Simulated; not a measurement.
# How long does CCSD(T) take for C2H2BSi?

C2H2BSi (SMILES B=C=[Si]=[CH+]) has 6 atoms, and is taken here with a charge of +1 and with spin multiplicity 1. A run at the CCSD(T)/def2-TZVPP level (163 basis functions) took 57 s, on 2 threads of an Arm Neoverse V1. Every run below took under a minute.

Neighbour distances: Si–C 1.65 to 1.77 Å, B–C 1.39 Å, C–H 1.10 Å, B–H 1.17 Å. Single points, run with an electronic-structure code. Settings: def2-TZVPP (163 functions). Each run used 2 threads of an Arm Neoverse V1.
- PBE-D4: 3.0 s; energy −390.95580 hartree
- r²SCAN-D4: 4.9 s; energy −391.14481 hartree
- B3LYP-D4: 2.7 s; energy −391.27133 hartree
- PBE0-D4: 2.7 s; energy −390.97351 hartree, HOMO–LUMO gap 2.03 eV
- ωB97M-V: 19 s; energy −391.16671 hartree
- CCSD(T) (8 frozen orbitals): 57 s; energy −390.54818 hartree, correlation energy −0.52926 hartree

At the same numerical settings on the same kind of machine, r²SCAN-D4 took about 1.6 times as long as PBE-D4, ωB97M-V about 6.3 times and CCSD(T) about 19 times. The T1 diagnostic reaches 0.053, so coupled cluster is less dependable here than usual.

The CCSD(T) run was launched with `dft run in.yaml --threads 2 --pin off --events-out ev --progress --plain --max-ram 4352MiB`.

Each time is the wall time of a single run on a shared host, where other jobs can slow it. The program was a development build of December 2026, and later builds may differ in speed. Unless noted, its times include a search for a lower state from other starts. Results belong to these settings; their convergence is not shown here.
